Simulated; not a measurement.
# How long does r²SCAN take for Bi3Te3Br3?

The system is a slab of composition Bi3Te3Br3. A run at the r²SCAN level (9 atoms, 12×12×1 k mesh) finished in 26 s, on 4 threads of an Intel Xeon 6975P-C (Granite Rapids).

Cell: 9 atoms, edges of 4.266, 4.266 and 32.574 Å, angles of 90°, 90° and 120°. Single points, computed with an electronic-structure code. Settings: a 12×12×1 k mesh. Each one ran with 4 threads of an Intel Xeon 6975P-C (Granite Rapids).
- LDA (plane waves to 420 eV with PAW; no spin polarisation): 12 s; gap 0.25 eV
- PBE+SOC (plane waves to 420 eV with fully relativistic PAW; noncollinear spin): 80 s; no gap
- r²SCAN (plane waves to 500 eV with PAW; no spin polarisation; also fields on a grid): 26 s; gap 0.45 eV

No ratio to PBE+SOC is drawn for r²SCAN, since the runs differ in settings.

The r²SCAN run was launched with `dft run input.yaml --threads 4 --pin off --max-ram 11776MiB --backend cpu --events-out ev --progress --plain --runs-dir out`.

Each time is the wall time of a single run on a shared host, where other jobs can slow it. The times of the program are those of a development build of December 2026. With spin, its times can include a search for a lower state. Gaps lie between the cell's highest filled and lowest empty level on the k mesh. Results belong to these settings; their convergence is not shown here.
